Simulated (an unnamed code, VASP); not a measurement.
# Timings for MgUO4: r²SCAN

The system is a crystal of composition MgUO4. A run at the r²SCAN level (12 atoms, 5×5×5 k mesh) needed 73 s in the unnamed code, on 1 thread of an AMD EPYC 7R43 (Zen 3).

Starting cell: 12 atoms, space group Imma, edges of 5.787 Å, angles of 111.4°, 106.5° and 110.5°, 12.41 Å³ per atom. Relaxation of the atoms, run with VASP 6.6.1. Settings: plane waves to 520 eV with PAW (Mg, O, U); a 5×5×5 k mesh; no spin polarisation; PBE. Result: gap 1.71 eV.

A busy host probably lengthened the run of PBE.

Cell: 12 atoms, space group Imma, edges of 5.787 Å, angles of 111.4°, 106.5° and 110.5°, 12.41 Å³ per atom. Single point with forces, stress, populations and field gradients, run with the unnamed code. Settings: plane waves to 500 eV with PAW; a 5×5×5 k mesh; no spin polarisation. r²SCAN took 73 s on 1 thread of an AMD EPYC 7R43 (Zen 3). Result: gap 1.93 eV, pressure −0.4 GPa, largest force 0.217 eV/Å.

The r²SCAN run was launched with `dft run input.yaml --threads 1 --pin off --max-ram 3072MiB --backend cpu --events-out ev --progress --plain --runs-dir out`.

Times are wall-clock times, each measured once on a shared host, where other jobs can slow it. The unnamed code was a development build of December 2026, and later builds may differ in speed. Gaps are read on the k mesh, which can miss the band edges. Results belong to these settings; their convergence is not shown here.
